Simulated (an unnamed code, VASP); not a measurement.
# The cost of calculations on Sr2Sb3P

The system is a crystal of composition Sr2Sb3P. A relaxation of cell and atoms at the r²SCAN+rVV10 level (6 atoms, 6×6×4 k mesh) finished in 75 min in VASP, with 1 MPI rank on an Intel Xeon.

Starting cell: 6 atoms, space group P-6m2, edges of 4.890, 4.890 and 8.625 Å, angles of 90°, 90° and 120°, 29.77 Å³ per atom. Relaxation of cell and atoms, computed with VASP 6.6.1. Settings: plane waves to 550 eV with PAW (P, Sb, Sr_sv); a 6×6×4 k mesh; no spin polarisation. r²SCAN+rVV10 took 75 min with 1 MPI rank on an Intel Xeon. Result: relaxed volume 30.81 Å³/atom, no gap.

The time of r²SCAN+rVV10 includes a first relaxation with PBE, which took 14 min.

Starting cell: 6 atoms, space group P-6m2, edges of 4.899, 4.899 and 10.317 Å, angles of 90°, 90° and 120°, 35.73 Å³ per atom. Relaxation of cell and atoms, computed with the unnamed code. Further output: fields on a grid. Settings: plane waves to 420 eV with PAW; a 6×6×2 k mesh; no spin polarisation; PBEsol. Result: relaxed volume 29.77 Å³/atom, no gap.

Each step of the r²SCAN+rVV10 run was launched with `mpirun -np 1 vasp_std > vasp.out`.

Each time is the wall time of a single run on a shared host, where other jobs can slow it. The unnamed code was a development build of December 2026. The results hold for the settings shown, and need not be converged.
